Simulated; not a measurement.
# The cost of calculations on BF

BF has 2 atoms, and is taken here with a charge of −1 and with spin multiplicity 4, which need not be its ground state. A run at the CCSDT(Q)/aug-cc-pVDZ level (46 basis functions) finished in 39 s, on 1 thread of an Arm Neoverse V2. Every run below took under a minute.

Neighbour distances: B–F 1.40 Å. Single points, computed with an electronic-structure code. Settings: unrestricted.

| Method | Basis | Energy (hartree) | Correlation energy (hartree) | Wall time | Hardware | Notes |
| --- | --- | --- | --- | --- | --- | --- |
| LDA | aug-cc-pVDZ (46 functions) | −123.63755 | – | 1.2 s | 1 thread, Arm Neoverse V2 |  |
| PBE | aug-cc-pVDZ (46 functions) | −124.43044 | – | 3.4 s | 1 thread, Arm Neoverse V2 |  |
| r²SCAN | aug-cc-pVDZ (46 functions) | −124.51174 | – | 6.0 s | 1 thread, Arm Neoverse V2 | also forces |
| HF | aug-cc-pVDZ (46 functions) | −124.01224 | – | 0.89 s | 1 thread, Arm Neoverse V2 |  |
| B3LYP | aug-cc-pVDZ (46 functions) | −124.55991 | – | 1.5 s | 1 thread, Arm Neoverse V2 |  |
| r²SCAN0 | aug-cc-pVDZ (46 functions) | −124.49355 | – | 3.2 s | 1 thread, Arm Neoverse V2 |  |
| ωB97M-V | aug-cc-pVDZ (46 functions) | −124.51480 | – | 3.3 s | 1 thread, Arm Neoverse V2 | also forces |
| B2PLYP | aug-cc-pVDZ (46 functions) | −124.45705 | – | 1.5 s | 1 thread, Arm Neoverse V2 | 2 frozen orbitals |
| RPA@PBE | aug-cc-pVDZ (46 functions) | −124.39909 | −0.40990 | 6.0 s | 1 thread, Arm Neoverse V2 | 2 frozen orbitals |
| BCCD | aug-cc-pVDZ (46 functions) | −124.27153 | −0.25928 | 3.1 s | 1 thread, Arm Neoverse V2 | 2 frozen orbitals |
| CCSD(T) | aug-cc-pVDZ (46 functions) | −124.27943 | −0.26718 | 6.0 s | 1 thread, Arm Neoverse V2 | 2 frozen orbitals; also forces |
| CCSD(T) | aug-cc-pVTZ (92 functions) | −124.37999 | −0.33239 | 13 s | 1 × NVIDIA H100 + 2 threads, AMD EPYC 7R13 (Zen 3) | 2 frozen orbitals; also forces |
| CCSDT(Q) | aug-cc-pVDZ (46 functions) | −124.28049 | −0.26824 | 39 s | 1 thread, Arm Neoverse V2 | 2 frozen orbitals |

No ratio to PBE/aug-cc-pVDZ is drawn for the higher levels, because of different hardware or settings or searches for a lower state. The highest filled level lies above zero in at least one run, where the extra charge is then held only by the finite basis. CCSDT(Q)/aug-cc-pVDZ lies 1.06 millihartree below CCSD(T)/aug-cc-pVDZ.

The CCSDT(Q)/aug-cc-pVDZ run was launched with `dft run in.yaml --threads 1 --pin off --events-out ev --progress --plain --max-ram 2393MiB`.

Times are wall-clock times, each measured once on a host shared with other jobs, which makes it rough. Other jobs may have used the GPU too. The times of the program are those of a development build of December 2026. Unless noted, its times include a search for a lower state from other starts. The results hold for the settings shown, and need not be converged.
